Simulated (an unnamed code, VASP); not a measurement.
NbZn31S32 at 2 levels of theory: results, times and hardware

The system is a supercell of composition NbZn31S32 with a charge of +3 per cell. A run at the HSE06 level (64 atoms, 1×1×1 shifted k mesh) took 22 s in the unnamed code, on one NVIDIA GB200 GPU and 8 threads of an Arm Neoverse V2.

Cell: 64 atoms, edges of 10.713 Å, angles of 90°, 19.21 Å³ per atom. Single point with forces, populations and analysis of states, computed with the unnamed code. Settings: plane waves to 420 eV with PAW; a 1×1×1 shifted k mesh; no spin polarisation; symmetry off. HSE06 took 22 s on one NVIDIA GB200 GPU and 8 threads of an Arm Neoverse V2. Result: gap 1.85 eV, largest force 0.362 eV/Å.

The cell is the same as above. Single point with forces and stress, computed with VASP 6.6.1. Settings: plane waves to 400 eV with PAW (Nb_sv, S, Zn); a 1×1×1 shifted k mesh; no spin polarisation; symmetry off. PBEsol result: largest force 0.110 eV/Å.

The HSE06 run was launched with:
    dft run in.yaml --threads 8 --pin off --max-ram 118750MiB --runs-dir r --events-out ev --progress --plain --backend cuda --devices 0, --max-vram 170GiB

Times are wall-clock times, each measured once on a shared host, where other jobs can slow it. Other jobs may have used the GPU too. The times of the unnamed code are those of a development build of December 2026. Gaps lie between the cell's highest filled and lowest empty level on the k mesh. The results hold for the settings shown, and need not be converged.
